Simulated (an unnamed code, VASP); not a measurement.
# In3Ga5As8 at 3 levels of theory: results, times and hardware

The system is a crystal of composition In3Ga5As8. A run at the HSE06 level (16 atoms, 3×3×3 k mesh) finished in 66 s in the unnamed code, on 16 threads of an Arm Neoverse V2.

Cell: 16 atoms, space group I-4m2, edges of 8.210 Å, angles of 60°, 24.45 Å³ per atom. Single points with analysis of states, computed with the unnamed code. Settings: a 3×3×3 k mesh; no spin polarisation. Each run used 16 threads of an Arm Neoverse V2.
- r²SCAN (plane waves to 500 eV with PAW): 6.9 s; gap 0.45 eV
- HSE06 (plane waves to 420 eV with PAW; also fields on a grid): 66 s; gap 0.81 eV

No ratio is drawn from the two times, since the runs differ in settings.

The cell is the same as above. Single points with forces and stress, computed with VASP 6.6.1. Settings: a 3×3×3 k mesh; no spin polarisation. Each run used 1 MPI rank on an AMD EPYC (Zen 5).
- PBEsol (plane waves to 500 eV with PAW (As, Ga_d, In_d); also fields on a grid): no gap, pressure 0.8 GPa, largest force 0.004 eV/Å
- r²SCAN (plane waves to 550 eV with PAW (As, Ga_d, In_d)): gap 0.43 eV, pressure 1.1 GPa, largest force 0.049 eV/Å

The HSE06 run was launched with `dft run input.yaml --threads 16 --pin off --max-ram 49152MiB --backend cpu --events-out ev --progress --plain --runs-dir out`.

Each time is the wall time of a single run on a shared host, where other jobs can slow it. The unnamed code was a development build of December 2026, and later builds may differ in speed. Gaps are read on the k mesh, which can miss the band edges. Results belong to these settings; their convergence is not shown here.
